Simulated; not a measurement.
Zn16Al4N4O16: results and run times by method

The system is an interface cell of composition Zn16Al4N4O16. A run at the HSE06 level (40 atoms, 3×4×1 k mesh) finished in 30 s, on one NVIDIA GB300 GPU and 8 threads of an Arm Neoverse V2.

Cell: 40 atoms, edges of 5.169, 3.230 and 27.700 Å, angles of 90°. Single points with forces, populations and analysis of states, run with an electronic-structure code. Settings: a 3×4×1 k mesh; no spin polarisation. Hardware for each run: one NVIDIA GB300 GPU and 8 threads of an Arm Neoverse V2.

Method  Basis        Gap (eV)  Largest force (eV/Å)  Wall time
r²SCAN  PAW, 500 eV  1.46      0.167                 4.1 s
HSE06   PAW, 420 eV  2.41      0.241                 30 s

No cost ratio is given, since the runs differ in settings.

The HSE06 run was launched with:
    dft run in.yaml --threads 8 --pin off --max-ram 118750MiB --runs-dir r --events-out ev --progress --plain --backend cuda --devices 0,

Each time is the wall time of a single run on a shared host, where other jobs can slow it. Other jobs may have used the GPU too. The times of the program are those of a development build of December 2026. Gaps lie between the cell's highest filled and lowest empty level on the k mesh. Results belong to these settings; their convergence is not shown here.
